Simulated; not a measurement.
The cost of calculations on Si2NH8OF3

Si2NH8OF3 has 15 atoms, and is taken here as neutral and with spin multiplicity 1. A run at the CCSD(T)/def2-TZVPP level (351 basis functions) took 12 s, on one NVIDIA H100 GPU and 4 threads of an AMD EPYC 7R13 (Zen 3).

Neighbour distances include: Si–F 1.60 to 1.63 Å, Si–O 1.67 to 2.01 Å, Si–N 1.82 Å, Si–H 1.47 to 1.48 Å. No bond of normal length joins Si2NH8OF2 and F, which come within 1.19 Å. The geometry comes from a search for a transition state. Single points, run with an electronic-structure code.

Method     Basis                       Energy (hartree)  Correlation energy (hartree)  HOMO–LUMO gap (eV)  Wall time  Hardware                                            Notes
LDA        def2-TZVPP (351 functions)  −1008.50169       –                             –                   6.5 s      1 × NVIDIA H100 + 4 threads, AMD EPYC 7R13 (Zen 3)
PBE-D4     def2-TZVPP (351 functions)  −1013.00996       –                             –                   7.5 s      1 × NVIDIA H100 + 4 threads, AMD EPYC 7R13 (Zen 3)
B97M-V     def2-TZVPP (351 functions)  −1013.44614       –                             –                   8.5 s      1 × NVIDIA H100 + 4 threads, AMD EPYC 7R13 (Zen 3)
r²SCAN-D4  def2-TZVPP (351 functions)  −1013.50696       –                             –                   7.0 s      1 × NVIDIA H100 + 4 threads, AMD EPYC 7R13 (Zen 3)
HF         STO-3G (51 functions)       −997.57578        –                             –                   0.30 s     4 threads, AMD EPYC 7R13 (Zen 3)
B3LYP-D4   def2-TZVPP (351 functions)  −1013.81140       –                             –                   9.5 s      1 × NVIDIA H100 + 4 threads, AMD EPYC 7R13 (Zen 3)
PBE0-D4    def2-TZVPP (351 functions)  −1013.07143       –                             9.08                9.5 s      1 × NVIDIA H100 + 4 threads, AMD EPYC 7R13 (Zen 3)
ωB97M-V    def2-TZVPP (351 functions)  −1013.57363       –                             –                   8.5 s      1 × NVIDIA H100 + 4 threads, AMD EPYC 7R13 (Zen 3)
B2PLYP     def2-TZVPP (351 functions)  −1013.25359       –                             –                   8.5 s      1 × NVIDIA H100 + 4 threads, AMD EPYC 7R13 (Zen 3)  15 frozen orbitals
MP2        def2-QZVPP (665 functions)  −1012.26204       −1.64564                      –                   9.5 s      1 × NVIDIA H100 + 4 threads, AMD EPYC 7R13 (Zen 3)  15 frozen orbitals
RPA@PBE    def2-TZVPP (351 functions)  −1012.85152       −2.37604                      –                   10 s       1 × NVIDIA H100 + 4 threads, AMD EPYC 7R13 (Zen 3)  15 frozen orbitals
CCSD(T)    def2-TZVPP (351 functions)  −1012.17704       −1.59982                      –                   12 s       1 × NVIDIA H100 + 4 threads, AMD EPYC 7R13 (Zen 3)  15 frozen orbitals

No ratio to PBE-D4/def2-TZVPP is drawn for the higher levels, because of different settings or a GPU on a shared host.

The CCSD(T)/def2-TZVPP run was launched with:
    dft run in.yaml --threads 4 --pin off --events-out ev --progress --plain --max-ram 66560MiB --backend cuda --devices 0, --max-vram 37GiB

Times are wall-clock times, each measured once on a host shared with other jobs, which makes it rough. Other jobs may have used the GPU too. The program was a development build of December 2026, and later builds may differ in speed. Unless noted, its times include a search for a lower state from other starts. Results belong to these settings; their convergence is not shown here.
